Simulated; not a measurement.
# Timings for Cs6: PBE, CCSD(T) and more

Cs6 has 6 atoms, and is taken here as neutral and with spin multiplicity 1. A run at the CCSD(T)/def2-SVP level (144 basis functions) needed 81 s, on 4 threads of an Arm Neoverse V2, building on an earlier run. Every run below took under five minutes.

Neighbour distances: Cs–Cs 5.16 to 5.48 Å. Single points, computed with an electronic-structure code. Settings: no search from other starts; core potential; started from an earlier run. Each one ran with 4 threads of an Arm Neoverse V2.

| Method | Basis | Energy (hartree) | Correlation energy (hartree) | HOMO–LUMO gap (eV) | Dipole (D) | Wall time | Notes |
| --- | --- | --- | --- | --- | --- | --- | --- |
| BLYP | def2-TZVP (174 functions) | −120.70687 | – | 0.43 | – | 6.0 s |  |
| PBE | def2-TZVP (174 functions) | −120.96617 | – | 0.45 | – | 4.2 s |  |
| B97M-V | def2-TZVP (174 functions) | −121.00838 | – | 0.38 | – | 30 s |  |
| r²SCAN | def2-TZVP (174 functions) | −120.95625 | – | 0.53 | 0.29 | 11 s | also forces |
| CAM-B3LYP | def2-TZVP (174 functions) | −120.70991 | – | 2.03 | – | 7.0 s |  |
| LC-ωPBE | def2-TZVP (174 functions) | −121.01533 | – | 2.89 | – | 8.0 s |  |
| PBE0 | def2-TZVP (174 functions) | −120.91473 | – | 1.07 | – | 4.8 s |  |
| PBE-QIDH | def2-TZVP (174 functions) | −120.54389 | – | – | – | 10 s | no frozen orbitals |
| MP2 | def2-TZVP (174 functions) | −119.82102 | −0.70182 | – | – | 2.3 s | no frozen orbitals |
| RPA@PBE | def2-TZVP (174 functions) | −120.17634 | −1.08046 | – | – | 8.5 s | no frozen orbitals |
| CCSD(T) | def2-SVP (144 functions) | −119.47217 | −0.35404 | – | – | 81 s | no frozen orbitals |

No ratio to PBE/def2-TZVP is drawn for the higher levels, because of different settings or a start from an earlier run.

The CCSD(T)/def2-SVP run was launched with `dft run in.yaml --threads 4 --pin off --events-out ev --progress --plain --max-ram 3916MiB`.

Times are wall-clock times, each measured once on a shared host, where other jobs can slow it. The program was a development build of December 2026, and later builds may differ in speed. Results belong to these settings; their convergence is not shown here.
